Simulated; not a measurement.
# Timings for SnSi2Cl: r²SCAN, CCSD(T) and more

SnSi2Cl (SMILES Cl[Si]1=[Si]=[Sn]1) has 4 atoms, and is taken here as neutral and with spin multiplicity 2. A run at the CCSD(T)/def2-SVP level (80 basis functions) took 45 s, on 1 thread of an AMD EPYC (Zen 3). Every run below took under five minutes.

Neighbour distances: Sn–Si 2.58 to 2.67 Å, Si–Cl 2.06 Å, Si–Si 2.16 Å. Single points, computed with an electronic-structure code. Settings: unrestricted; core potential. Each run used 1 thread of an AMD EPYC (Zen 3).

| Method | Basis | Energy (hartree) | Correlation energy (hartree) | Dipole (D) | Wall time | Notes |
| --- | --- | --- | --- | --- | --- | --- |
| PBE0 | def2-TZVPD (188 functions) | −1253.13988 | – | 1.25 | 64 s | also forces |
| MP2 | def2-TZVPP (176 functions) | −1251.43463 | −0.70005 | – | 2.2 min | 19 frozen orbitals |
| CCSD(T) | def2-SVP (80 functions) | −1250.81173 | −0.44530 | – | 45 s | 19 frozen orbitals |

No ratio to PBE0/def2-TZVPD is drawn for MP2/def2-TZVPP or CCSD(T)/def2-SVP, since the runs differ in settings.

Another geometry was used too. Neighbour distances: Sn–Si 2.53 to 2.63 Å, Si–Cl 2.07 Å, Si–Si 2.24 Å. Single point, computed with an electronic-structure code. Settings: def2-SVP (80 functions); unrestricted; no search from other starts; core potential. r²SCAN-D4 took 14 s on 1 thread of an AMD EPYC (Zen 3). Result: energy −1253.16003 hartree.

The CCSD(T)/def2-SVP run was launched with `dft run input.yaml --threads 1 --pin off --max-ram 2610MiB --events-out events.jsonl --progress --plain --runs-dir runs`.

Each time is the wall time of a single run on a host shared with other jobs, which makes it rough. The program was a development build of December 2026, and later builds may differ in speed. Unless noted, its times include a search for a lower state from other starts. The results hold for the settings shown, and need not be converged.
